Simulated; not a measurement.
# How long does r²SCAN take for C5H5FN?

C5H5FN (SMILES FC1=CCC#[N+]C1) has 12 atoms, and is taken here with a charge of +1 and with spin multiplicity 1. A run at the r²SCAN-D4/def2-SVP level (123 basis functions) finished in 2.6 s, on 2 threads of an Intel Xeon at 2.7 GHz. Every run below took under ten seconds.

Neighbour distances: C–F 1.32 Å, C–N 1.17 to 1.42 Å, C–C 1.33 to 1.56 Å, C–H 1.08 to 1.10 Å. Single points, run with an electronic-structure code. Hardware for each run: 2 threads of an Intel Xeon at 2.7 GHz.

| Method | Basis | Energy (hartree) | Wall time | Notes |
| --- | --- | --- | --- | --- |
| r²SCAN-D4 | def2-SVP (123 functions) | −347.30634 | 2.6 s | no search from other starts |
| HF | STO-3G (40 functions) | −341.38543 | 0.34 s |  |

No cost ratio is given, since the runs differ in settings.

The r²SCAN-D4/def2-SVP run was launched with `dft run input.yaml --threads 2 --pin off --max-ram 4350MiB --events-out events.jsonl --progress --plain --runs-dir runs`.

Times are wall-clock times, each measured once on a shared host, where other jobs can slow it. The times of the program are those of a development build of December 2026. Unless noted, its times include a search for a lower state from other starts. Results belong to these settings; their convergence is not shown here.
